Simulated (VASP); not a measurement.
# Timings for HgTl: PBE, HSE06 and more

The system is a crystal of composition HgTl. A run at the HSE06 level (2 atoms, 3×3×3 k mesh) needed 89 s in VASP, with 1 MPI rank on an Intel Xeon Platinum 8488C (Sapphire Rapids). Every run below took under five minutes.

Cell: 2 atoms, space group Pm-3m, edges of 3.715 Å, angles of 90°, 25.64 Å³ per atom. Single points, computed with VASP 6.6.1. Settings: plane waves to 520 eV with PAW (Hg, Tl_d); a 6×6×6 k mesh; no spin polarisation.
- PBE: 7.2 s with 1 MPI rank on an Intel Xeon 6975P-C (Granite Rapids); no gap, pressure 5.3 GPa
- PBEsol: 10 s with 1 MPI rank on an Intel Xeon Platinum 8488C (Sapphire Rapids); no gap, pressure 1.2 GPa
- r²SCAN: 41 s with 1 MPI rank on an Intel Xeon Platinum 8488C (Sapphire Rapids); no gap, pressure 3.9 GPa

No ratio to PBE is drawn for r²SCAN, since the runs differ in hardware and settings. The time of r²SCAN includes a first step with PBE, which took 8.9 s. A busy host probably lengthened the run of PBEsol.

Another cell: 2 atoms, space group Pm-3m, edges of 3.687 Å, angles of 90°, 25.06 Å³ per atom. Single point, run with VASP 6.6.1. Settings: plane waves to 400 eV with PAW (Hg, Tl_d); a 3×3×3 k mesh; no spin polarisation. HSE06 took 89 s with 1 MPI rank on an Intel Xeon Platinum 8488C (Sapphire Rapids). Result: no gap, pressure 4.2 GPa.

The time of HSE06 includes a first step with PBE, which took 2.5 s.

Each step of the HSE06 run was launched with `mpirun -np 1 vasp_std > vasp.out`.

Times are wall-clock times, each measured once on a host shared with other jobs, which makes it rough. The 3×3×3 mesh is coarse, and a denser one would cost more. Results belong to these settings; their convergence is not shown here.
